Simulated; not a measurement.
# Si3Se3F6: results and run times by method

Si3Se3F6 has 12 atoms, and is taken here as neutral and with spin multiplicity 1. A run at the CCSD(T)/def2-SVP level (234 basis functions) needed 12 s, on one NVIDIA H100 GPU and 2 threads of an AMD EPYC 7R13 (Zen 3), building on an earlier run. Every run below took under a minute.

Neighbour distances: Si–Se 2.28 Å, Si–F 1.62 Å. Single points, run with an electronic-structure code. Settings: no search from other starts.

| Method | Basis | Energy (hartree) | Correlation energy (hartree) | HOMO–LUMO gap (eV) | Dipole (D) | Wall time | Hardware | Notes |
| --- | --- | --- | --- | --- | --- | --- | --- | --- |
| PBE-D4 | def2-TZVP (441 functions) | −8671.05780 | – | 4.21 | – | 2.9 s | 1 × NVIDIA H100 + 2 threads, AMD EPYC 7R13 (Zen 3) | density fitting; started from an earlier run |
| r²SCAN-D4 | def2-TZVP (441 functions) | −8672.78260 | – | 4.73 | 1.94 | 6.0 s | 1 × NVIDIA H100 + 2 threads, AMD EPYC 7R13 (Zen 3) | density fitting; started from an earlier run; also forces |
| HF | 6-31G (174 functions) | −8661.95736 | – | 12.14 | – | 6.0 s | 2 threads, AMD EPYC 7R13 (Zen 3) |  |
| B3LYP-D4 | 6-31G (174 functions) | −8671.41525 | – | 5.72 | – | 9.5 s | 2 threads, AMD EPYC 7R13 (Zen 3) |  |
| PBE0-D4 | def2-TZVP (441 functions) | −8671.35384 | – | 6.14 | – | 2.2 s | 1 × NVIDIA H100 + 2 threads, AMD EPYC 7R13 (Zen 3) | density fitting; started from an earlier run |
| MP2 | def2-TZVP (441 functions) | −8666.48888 | −2.62365 | – | – | 8.0 s | 1 × NVIDIA H100 + 2 threads, AMD EPYC 7R13 (Zen 3) | 48 frozen orbitals; started from an earlier run |
| RPA@PBE | def2-TZVP (441 functions) | −8667.57055 | −3.89467 | – | – | 7.5 s | 1 × NVIDIA H100 + 2 threads, AMD EPYC 7R13 (Zen 3) | 48 frozen orbitals; started from an earlier run |
| CCSD(T) | def2-SVP (234 functions) | −8663.97798 | −2.12672 | – | – | 12 s | 1 × NVIDIA H100 + 2 threads, AMD EPYC 7R13 (Zen 3) | 48 frozen orbitals; started from an earlier run |

On like hardware and at like settings, B3LYP-D4/6-31G took about 1.6 times as long as HF/6-31G. No ratio to HF/6-31G is drawn for the other higher levels, since the runs differ in hardware and settings.

Another geometry was used too. Neighbour distances: Si–Se 1.87 to 2.52 Å, Si–F 1.37 to 1.99 Å. The geometry need not be a minimum. Single point with forces, computed with an electronic-structure code. Settings: def2-mTZVPP (333 functions); no search from other starts. PBE-QIDH (48 frozen orbitals) took 11 s on one NVIDIA H100 GPU and 2 threads of an AMD EPYC 7R13 (Zen 3). Result: energy −8669.60829 hartree.

The CCSD(T)/def2-SVP run was launched with `dft run in.yaml --threads 2 --pin off --events-out ev --progress --plain --max-ram 32768MiB --backend cuda --devices 0, --max-vram 18GiB`.

Each time is the wall time of a single run on a host shared with other jobs, which makes it rough. Other jobs may have used the GPU too. The program was a development build of December 2026, and later builds may differ in speed. Results belong to these settings; their convergence is not shown here.
